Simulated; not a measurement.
# How long does CCSD(T) take for C3H5NO2?

C3H5NO2 (SMILES CC(=N)C(=O)O) has 11 atoms, and is taken here as neutral and with spin multiplicity 1. A run at the CCSD(T)/def2-SVP level (109 basis functions) needed 12 s, on 2 threads of an Intel Xeon at 2.7 GHz. Every run below took under a minute.

Neighbour distances include: C–O 1.21 to 1.33 Å, C–N 1.27 Å, C–C 1.50 to 1.51 Å, O–H 0.97 Å. Single points, run with an electronic-structure code. Each one ran with 2 threads of an Intel Xeon at 2.7 GHz.

| Method | Basis | Energy (hartree) | Correlation energy (hartree) | Wall time | Notes |
| --- | --- | --- | --- | --- | --- |
| MP2 | def2-TZVPP (256 functions) | −321.97377 | −1.14887 | 8.1 s | 6 frozen orbitals |
| CCSD(T) | def2-SVP (109 functions) | −321.43912 | −0.99269 | 12 s | 6 frozen orbitals |

No ratio is drawn from the two times, since the runs differ in settings.

Another geometry was used too. Neighbour distances include: C–O 1.20 to 1.33 Å, C–N 1.26 Å, C–C 1.50 to 1.51 Å, O–H 0.97 Å. Single point, computed with an electronic-structure code. Settings: def2-SVP (109 functions); no search from other starts. r²SCAN-D4 took 1.9 s on 2 threads of an Intel Xeon at 2.7 GHz. Result: energy −322.11062 hartree.

The CCSD(T)/def2-SVP run was launched with `dft run input.yaml --threads 2 --pin off --max-ram 4350MiB --events-out events.jsonl --progress --plain --runs-dir runs`.

Times are wall-clock times, each measured once on a host shared with other jobs, which makes it rough. The program was a development build of December 2026, and later builds may differ in speed. Unless noted, its times include a search for a lower state from other starts. Results belong to these settings; their convergence is not shown here.
